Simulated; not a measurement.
# What PBE and CCSD(T) cost for AlSiH3SO

AlSiH3SO has 7 atoms, and is taken here as neutral and with spin multiplicity 1. A run at the CCSD(T)/def2-TZVPP level (199 basis functions) needed 44 s, on 2 threads of an Arm Neoverse V2. Every run below took under a minute.

Neighbour distances include: Al–S 2.26 Å, Al–Si 2.45 Å, S–O 1.74 Å, Si–O 2.05 Å. Single points, computed with an electronic-structure code. Settings: def2-TZVPP (199 functions). Each run used 2 threads of an Arm Neoverse V2.
- PBE-D4: 2.2 s; energy −1006.63189 hartree
- r²SCAN-D4: 4.7 s; energy −1007.03494 hartree
- B3LYP-D4: 2.8 s; energy −1007.22774 hartree
- PBE0-D4: 3.0 s; energy −1006.70568 hartree, HOMO–LUMO gap 3.52 eV
- ωB97M-V: 11 s; energy −1007.07678 hartree
- CCSD(T) (16 frozen orbitals): 44 s; energy −1005.66797 hartree, correlation energy −0.67280 hartree

At the same numerical settings on the same kind of machine, r²SCAN-D4 took about 2.1 times as long as PBE-D4, ωB97M-V about 4.8 times and CCSD(T) about 20 times.

The CCSD(T) run was launched with `dft run in.yaml --threads 2 --pin off --events-out ev --progress --plain --max-ram 4352MiB`.

Times are wall-clock times, each measured once on a shared host, where other jobs can slow it. The program was a development build of December 2026, and later builds may differ in speed. Unless noted, its times include a search for a lower state from other starts. Results belong to these settings; their convergence is not shown here.
